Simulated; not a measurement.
# What r²SCAN and CCSD(T) cost for C7H4O2

C7H4O2 (SMILES C#Cc1ccc(=O)oc1) has 13 atoms, and is taken here as neutral and with spin multiplicity 1. A run at the CCSD(T)/def2-SVP level (146 basis functions) needed 50 s, on 4 threads of an Arm Neoverse V1. Every run below took under a minute.

Neighbour distances: C–O 1.20 to 1.42 Å, C–C 1.21 to 1.45 Å, C–H 1.07 to 1.09 Å. Single points, run with an electronic-structure code. Hardware for each run: 4 threads of an Arm Neoverse V1.

| Method | Basis | Energy (hartree) | Correlation energy (hartree) | Wall time | Notes |
| --- | --- | --- | --- | --- | --- |
| MP2 | def2-TZVPP (335 functions) | −418.73023 | −1.52283 | 11 s | 9 frozen orbitals |
| CCSD(T) | def2-SVP (146 functions) | −418.06017 | −1.33182 | 50 s | 9 frozen orbitals |

No ratio is drawn from the two times, since the runs differ in settings.

Another geometry was used too. Neighbour distances: C–O 1.20 to 1.39 Å, C–C 1.20 to 1.45 Å, C–H 1.05 to 1.08 Å. Single point, computed with an electronic-structure code. Settings: def2-SVP (146 functions); no search from other starts. r²SCAN-D4 took 2.4 s on 4 threads of an Arm Neoverse V1. Result: energy −418.97457 hartree.

The CCSD(T)/def2-SVP run was launched with `dft run input.yaml --threads 4 --pin off --max-ram 7830MiB --events-out events.jsonl --progress --plain --runs-dir runs`.

Each time is the wall time of a single run on a shared host, where other jobs can slow it. The program was a development build of December 2026, and later builds may differ in speed. Unless noted, its times include a search for a lower state from other starts. Results belong to these settings; their convergence is not shown here.
